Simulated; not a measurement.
# Timings for AlSnSi2H4: HF and r²SCAN

AlSnSi2H4 has 8 atoms, and is taken here with a charge of +1 and with spin multiplicity 1. A run at the r²SCAN-D4/def2-SVP level (100 basis functions) needed 2.8 s, on 2 threads of an Arm Neoverse V2. Every run below took under ten seconds.

Neighbour distances include: Sn–Si 2.96 Å, Si–Si 2.30 Å, Al–Si 2.51 to 2.82 Å, Sn–H 2.06 Å. Single points, computed with an electronic-structure code. Hardware for each run: 2 threads of an Arm Neoverse V2.
- r²SCAN-D4 (def2-SVP, 100 functions; no search from other starts; core potential): 2.8 s; energy −1037.39226 hartree, HOMO–LUMO gap 0.29 eV
- HF (STO-3G, 58 functions): 1.8 s; energy −6775.35745 hartree

No ratio is drawn from the two times, since the runs differ in settings.

The r²SCAN-D4/def2-SVP run was launched with `dft run input.yaml --threads 2 --pin off --max-ram 4350MiB --events-out events.jsonl --progress --plain --runs-dir runs`.

Each time is the wall time of a single run on a host shared with other jobs, which makes it rough. The program was a development build of December 2026, and later builds may differ in speed. Unless noted, its times include a search for a lower state from other starts. Results belong to these settings; their convergence is not shown here.
